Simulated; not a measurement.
# LiCa32S32 at 2 levels of theory: results, times and hardware

The system is a supercell of composition LiCa32S32. A run at the HSE06 level (65 atoms, 1×1×1 shifted k mesh) finished in 39 s, on one NVIDIA GB200 GPU and 8 threads of an Arm Neoverse V2. Every run below took under a minute.

Cell: 65 atoms, edges of 11.266 Å, angles of 90°, 22.00 Å³ per atom. Single point with forces, populations and analysis of states, computed with an electronic-structure code. Settings: plane waves to 420 eV with PAW; a 1×1×1 shifted k mesh; spin-polarised; symmetry off. HSE06 took 39 s on one NVIDIA GB200 GPU and 8 threads of an Arm Neoverse V2. Result: largest force 0.053 eV/Å.

At one k point in this cell, the results of HSE06 may be off.

Starting cell: 65 atoms, edges of 11.266 Å, angles of 90°, 22.00 Å³ per atom. Its atoms' positions may differ from those above. Relaxation of the atoms, computed with an electronic-structure code. Further output: populations. Settings: plane waves to 420 eV with PAW; a 1×1×1 shifted k mesh; spin-polarised; symmetry off. PBEsol took 4.4 s on one NVIDIA GB200 GPU and 8 threads of an Arm Neoverse V2. Result: gap 0.05 eV, net moment 0.94 μB.

The HSE06 run was launched with `dft run in.yaml --threads 8 --pin off --max-ram 118750MiB --runs-dir r --events-out ev --progress --plain --backend cuda --devices 0, --max-vram 170GiB`.

Each time is the wall time of a single run on a shared host, where other jobs can slow it. Other jobs may have used the GPU too. The times of the program are those of a development build of December 2026. With spin, its times can include a search for a lower state. Gaps lie between the cell's highest filled and lowest empty level on the k mesh. The results hold for the settings shown, and need not be converged.
